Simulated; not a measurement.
# C6H7B: results and run times by method

C6H7B (SMILES Bc1ccccc1) has 14 atoms, and is taken here as neutral and with spin multiplicity 3, which need not be its ground state. A run at the B2GP-PLYP/def2-TZVP level (259 basis functions) finished in 99 s, on 4 threads of an Arm Neoverse V2. Every run below took under five minutes.

Neighbour distances: C–C 1.38 to 1.40 Å, B–C 1.54 Å, C–H 1.08 Å, B–H 1.17 Å. Single point, run with an electronic-structure code. Settings: def2-SVP (133 functions); unrestricted; no search from other starts. r²SCAN-D4 took 3.9 s on 4 threads of an Arm Neoverse V2. Result: energy −257.20306 hartree.

Another geometry was used too. Neighbour distances: C–C 1.38 to 1.40 Å, B–C 1.53 Å, C–H 1.08 to 1.09 Å, B–H 1.20 Å. Single point with forces, computed with an electronic-structure code. Settings: def2-TZVP (259 functions); unrestricted. B2GP-PLYP (7 frozen orbitals) took 99 s on 4 threads of an Arm Neoverse V2. Result: energy −257.32750 hartree.

The B2GP-PLYP/def2-TZVP run was launched with `dft run in.yaml --threads 4 --pin off --events-out ev --progress --plain --max-ram 11315MiB`.

Each time is the wall time of a single run on a shared host, where other jobs can slow it. The times of the program are those of a development build of December 2026. Unless noted, its times include a search for a lower state from other starts. The results hold for the settings shown, and need not be converged.
